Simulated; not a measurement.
Timings for CH6FGaOSi: LDA, CCSD(T) and more

CH6FGaOSi has 11 atoms, and is taken here as neutral and with spin multiplicity 1. A run at the CCSD(T)/def2-TZVPP level (267 basis functions) needed 5.1 min, on 4 threads of an Arm Neoverse V2.

Neighbour distances include: Ga–Si 2.87 Å, Ga–O 2.26 Å, Ga–C 2.04 Å, Si–O 1.70 Å. Single points, run with an electronic-structure code. Hardware for each run: 4 threads of an Arm Neoverse V2.

Method     Basis                       Energy (hartree)  Correlation energy (hartree)  HOMO–LUMO gap (eV)  Dipole (D)  Wall time  Notes
LDA        def2-TZVPP (267 functions)  −2425.49718       –                             3.97                –           1.5 s
revPBE-D4  def2-TZVPP (267 functions)  −2430.99755       –                             4.11                –           2.5 s
B97M-V     def2-TZVPP (267 functions)  −2430.75180       –                             4.58                –           11 s
r²SCAN-D4  def2-TZVPP (267 functions)  −2431.11363       –                             4.67                3.18        6.5 s      also forces
HSE06-D4   def2-TZVPP (267 functions)  −2430.63724       –                             5.37                –           4.2 s
PBE0-D4    def2-TZVPP (267 functions)  −2430.65503       –                             6.14                –           3.7 s
ωB97X-V    def2-TZVPP (267 functions)  −2430.95946       –                             10.35               –           10 s
PBE-QIDH   def2-TZVPP (267 functions)  −2430.20012       –                             –                   –           7.5 s      17 frozen orbitals
MP2        def2-QZVPP (510 functions)  −2429.35569       −1.33030                      –                   –           30 s       17 frozen orbitals
RPA@PBE    def2-TZVPP (267 functions)  −2429.51320       −1.63312                      –                   –           5.5 s      17 frozen orbitals
CCSD(T)    def2-TZVPP (267 functions)  −2429.05274       −1.08670                      –                   –           5.1 min    17 frozen orbitals

On like hardware and at like settings, PBE-QIDH/def2-TZVPP took about 5.0 times as long as LDA/def2-TZVPP, RPA@PBE/def2-TZVPP about 3.7 times and CCSD(T)/def2-TZVPP about 200 times. No ratio to LDA/def2-TZVPP is drawn for r²SCAN-D4/def2-TZVPP or MP2/def2-QZVPP, since the runs differ in settings.

The CCSD(T)/def2-TZVPP run was launched with:
    dft run in.yaml --threads 4 --pin off --events-out ev --progress --plain --max-ram 10444MiB

Each time is the wall time of a single run on a host shared with other jobs, which makes it rough. The times of the program are those of a development build of December 2026. Unless noted, its times include a search for a lower state from other starts. Results belong to these settings; their convergence is not shown here.
